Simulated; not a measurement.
# Timings for GeH4OF: PBE, CCSD(T) and more

GeH4OF has 7 atoms, and is taken here with a charge of +1 and with spin multiplicity 1. A run at the CCSD(T)/def2-TZVPP level (166 basis functions) finished in 15 s, on 2 threads of an AMD EPYC 9B45 (Zen 5). Every run below took under a minute.

Neighbour distances include: Ge–F 1.68 Å, Ge–O 1.69 Å, Ge–H 1.51 Å, O–H 0.97 Å. No bond of normal length joins GeH2OF and H2, which come within 2.16 Å. Single points, run with an electronic-structure code. Settings: def2-TZVPP (166 functions). Each one ran with 2 threads of an AMD EPYC 9B45 (Zen 5).

| Method | Energy (hartree) | Correlation energy (hartree) | HOMO–LUMO gap (eV) | Wall time | Notes |
| --- | --- | --- | --- | --- | --- |
| PBE-D4 | −2253.77360 | – | – | 0.65 s |  |
| r²SCAN-D4 | −2254.17700 | – | – | 1.1 s |  |
| B3LYP-D4 | −2254.31726 | – | – | 0.90 s |  |
| PBE0-D4 | −2253.82361 | – | 8.86 | 0.90 s |  |
| ωB97M-V | −2254.08969 | – | – | 2.5 s |  |
| CCSD(T) | −2252.59228 | −0.78591 | – | 15 s | 11 frozen orbitals |

With matching settings and hardware, ωB97M-V took about 2.3 times as long as r²SCAN-D4, and CCSD(T) about 13 times. No ratio to r²SCAN-D4 is drawn for B3LYP-D4 or PBE0-D4, because of a very short run.

The CCSD(T) run was launched with `dft run in.yaml --threads 2 --pin off --events-out ev --progress --plain --max-ram 4352MiB`.

Times are wall-clock times, each measured once on a host shared with other jobs, which makes it rough. The program was a development build of December 2026, and later builds may differ in speed. Unless noted, its times include a search for a lower state from other starts. Results belong to these settings; their convergence is not shown here.
